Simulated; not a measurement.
# C4H5F3S at 3 levels of theory: results, times and hardware

C4H5F3S (SMILES FC(F)(F)C1(S)CC1) has 13 atoms, and is taken here as neutral and with spin multiplicity 1. A run at the CCSD(T)/def2-SVP level (141 basis functions) needed 20 s, on 2 threads of an Intel Xeon 6975P-C (Granite Rapids). Every run below took under a minute.

Neighbour distances include: C–S 1.82 Å, C–F 1.34 to 1.35 Å, C–C 1.50 to 1.51 Å, S–H 1.35 Å. Single points, run with an electronic-structure code. Each run used 2 threads of an Intel Xeon 6975P-C (Granite Rapids).
- MP2 (def2-TZVPP, 329 functions; 12 frozen orbitals): 9.9 s; energy −851.98098 hartree, correlation energy −1.57616 hartree
- CCSD(T) (def2-SVP, 141 functions; 12 frozen orbitals): 20 s; energy −851.03278 hartree, correlation energy −1.30935 hartree

No ratio is drawn from the two times, since the runs differ in settings.

Another geometry was used too. Neighbour distances include: C–S 1.81 Å, C–F 1.34 Å, C–C 1.50 to 1.51 Å, S–H 1.33 Å. Single point, run with an electronic-structure code. Settings: def2-SVP (141 functions); no search from other starts. r²SCAN-D4 took 1.6 s on 2 threads of an Intel Xeon 6975P-C (Granite Rapids). Result: energy −852.42551 hartree, HOMO–LUMO gap 5.51 eV.

The CCSD(T)/def2-SVP run was launched with `dft run input.yaml --threads 2 --pin off --max-ram 5220MiB --events-out events.jsonl --progress --plain --runs-dir runs`.

Each time is the wall time of a single run on a host shared with other jobs, which makes it rough. The program was a development build of December 2026, and later builds may differ in speed. Unless noted, its times include a search for a lower state from other starts. The results hold for the settings shown, and need not be converged.
